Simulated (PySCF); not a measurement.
# Timings for C6H9O2: BLYP, B3LYP and more

C6H9O2 (SMILES CC1CCC(=O)C1[O-]) has 17 atoms, and is taken here with a charge of −1 and with spin multiplicity 1. A run at the B3LYP/cc-pVDZ level (157 basis functions) needed 8.8 s in PySCF, on 1 thread of an Arm Neoverse V1. Every run below took under a minute.

Neighbour distances: C–O 1.21 to 1.30 Å, C–C 1.51 to 1.57 Å, C–H 1.10 to 1.18 Å. Single points, computed with PySCF 2.14.0 (with in-house routines). Settings: density fitting. Each run used 1 thread of an Arm Neoverse V1.

| Method | Basis | Energy (hartree) | HOMO–LUMO gap (eV) | Wall time |
| --- | --- | --- | --- | --- |
| BLYP-D3(BJ) | cc-pVDZ (157 functions) | −384.37862 | 1.93 | 15 s |
| B3LYP | cc-pVDZ (157 functions) | −384.50741 | 3.82 | 8.8 s |
| ωB97X-D3(BJ) | ma-def2-SVP (189 functions) | −384.40039 | 7.22 | 13 s |

No ratio to BLYP-D3(BJ)/cc-pVDZ is drawn for B3LYP/cc-pVDZ or ωB97X-D3(BJ)/ma-def2-SVP, since the runs differ in settings. The highest filled level lies above zero in at least one run, where the extra charge is then held only by the finite basis.

Times are wall-clock times, each measured once on a shared host, where other jobs can slow it. The results hold for the settings shown, and need not be converged.
